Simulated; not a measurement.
# Cu2In2SeS3 at 4 levels of theory: results, times and hardware

The system is a crystal of composition Cu2In2SeS3. A run at the HSE06 level (8 atoms, 6×6×6 k mesh) took 22 min, on 4 threads of an Intel Xeon Platinum 8175M (Skylake).

Starting cell: 8 atoms, space group C2, edges of 5.597, 5.597 and 6.873 Å, angles of 114°, 114° and 90°, 22.00 Å³ per atom. Relaxations of cell and atoms, run with an electronic-structure code. Settings: an 8×8×8 k mesh; no spin polarisation. Each one ran with 4 threads of an Intel Xeon 6975P-C (Granite Rapids).
- PBE (plane waves to 420 eV with PAW; also fields on a grid): 2.5 min; relaxed volume 22.68 Å³/atom, no gap
- PBEsol (plane waves to 420 eV with PAW): 2.4 min; relaxed volume 21.53 Å³/atom, no gap
- r²SCAN (plane waves to 500 eV with PAW): 4.3 min; relaxed volume 22.00 Å³/atom, gap 0.29 eV

No ratio to PBE is drawn for r²SCAN, since the runs differ in settings.

Another cell: 8 atoms, space group C2, edges of 5.546, 5.553 and 6.827 Å, angles of 114°, 113.9° and 90°, 21.53 Å³ per atom. Single points with forces, stress and bands on a path, computed with an electronic-structure code. Settings: plane waves to 420 eV with PAW; no spin polarisation.
- PBEsol (8×8×8 mesh; also DOS and fields on a grid): 46 s on 4 threads of an Intel Xeon 6975P-C (Granite Rapids); no gap, pressure 0.0 GPa, largest force 0.001 eV/Å
- HSE06 (6×6×6 mesh): 22 min on 4 threads of an Intel Xeon Platinum 8175M (Skylake); gap 1.07 eV, pressure 2.0 GPa, largest force 0.585 eV/Å

No cost ratio is given, since the runs differ in hardware and settings.

The HSE06 run was launched with `dft run input.yaml --threads 4 --pin off --max-ram 10240MiB --backend cpu --events-out ev --progress --plain --runs-dir out`.

Times are wall-clock times, each measured once on a shared host, where other jobs can slow it. The times of the program are those of a development build of December 2026. Gaps are read on the k mesh, which can miss the band edges. The results hold for the settings shown, and need not be converged.
